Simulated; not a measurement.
# Timings for Ti4P: PBE and r²SCAN

The system is a crystal of composition Ti4P. A run at the r²SCAN level (10 atoms, 6×6×6 k mesh) took 2.0 min, on 1 thread of an Arm Neoverse N1. Every run below took under ten minutes.

Cell: 10 atoms, space group P4/nbm, edges of 5.736, 5.736 and 5.080 Å, angles of 90°, 16.71 Å³ per atom. Single points with forces and stress, run with an electronic-structure code. Settings: a 6×6×6 k mesh; no spin polarisation. Each run used 1 thread of an Arm Neoverse N1.

| Method | Basis | Gap (eV) | Pressure (GPa) | Largest force (eV/Å) | Wall time | Notes |
| --- | --- | --- | --- | --- | --- | --- |
| PBE | PAW, 420 eV | none | 0.0 | 0.008 | 6.7 min | also bands on a path, DOS, Bader charges, populations and fields on a grid |
| r²SCAN | PAW, 500 eV | none | −0.9 | 0.066 | 2.0 min |  |

No ratio is drawn from the two times, since the runs differ in settings.

The r²SCAN run was launched with `dft run input.yaml --threads 1 --pin off --max-ram 2560MiB --backend cpu --events-out ev --progress --plain --runs-dir out`.

Times are wall-clock times, each measured once on a host shared with other jobs, which makes it rough. The program was a development build of December 2026, and later builds may differ in speed. The results hold for the settings shown, and need not be converged.
